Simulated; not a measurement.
# BSiH4SF: results and run times by method

BSiH4SF has 8 atoms, and is taken here as neutral and with spin multiplicity 1. A run at the CCSD(T)/def2-TZVPP level (202 basis functions) took 51 s, on 2 threads of an AMD EPYC 7B13 (Zen 3).

Neighbour distances include: Si–S 2.26 Å, Si–F 1.60 Å, B–S 2.08 Å, B–Si 1.93 Å. Single points, run with an electronic-structure code. Settings: def2-TZVPP (202 functions). Each run used 2 threads of an AMD EPYC 7B13 (Zen 3).

| Method | Energy (hartree) | Correlation energy (hartree) | HOMO–LUMO gap (eV) | Dipole (D) | Wall time | Notes |
| --- | --- | --- | --- | --- | --- | --- |
| LDA | −811.44579 | – | 4.80 | – | 1.3 s |  |
| BLYP-D4 | −814.89811 | – | 4.87 | – | 1.9 s |  |
| B97M-V | −814.71918 | – | 5.38 | – | 8.0 s |  |
| r²SCAN-D4 | −814.80792 | – | 5.40 | 1.03 | 4.6 s | also forces |
| CAM-B3LYP-D4 | −814.89457 | – | 9.12 | – | 3.4 s |  |
| HSE06-D4 | −814.50865 | – | 6.08 | – | 3.3 s |  |
| PBE0-D4 | −814.52914 | – | 6.85 | – | 2.7 s |  |
| B2PLYP | −814.58610 | – | – | – | 4.9 s | 12 frozen orbitals |
| MP2 | −813.70681 | −0.66712 | – | – | 11 s | 12 frozen orbitals |
| RPA@PBE | −814.10342 | −1.11765 | – | – | 4.0 s | 12 frozen orbitals |
| CCSD(T) | −813.77510 | −0.73541 | – | – | 51 s | 12 frozen orbitals |

On like hardware and at like settings, B2PLYP took about 3.8 times as long as LDA, RPA@PBE about 3.0 times and CCSD(T) about 39 times. No ratio to LDA is drawn for r²SCAN-D4 or MP2, since the runs differ in settings. MP2 gives 91 % of the correlation energy of CCSD(T).

The CCSD(T) run was launched with `dft run in.yaml --threads 2 --pin off --events-out ev --progress --plain --max-ram 4352MiB`.

Times are wall-clock times, each measured once on a host shared with other jobs, which makes it rough. The program was a development build of December 2026, and later builds may differ in speed. Unless noted, its times include a search for a lower state from other starts. Results belong to these settings; their convergence is not shown here.
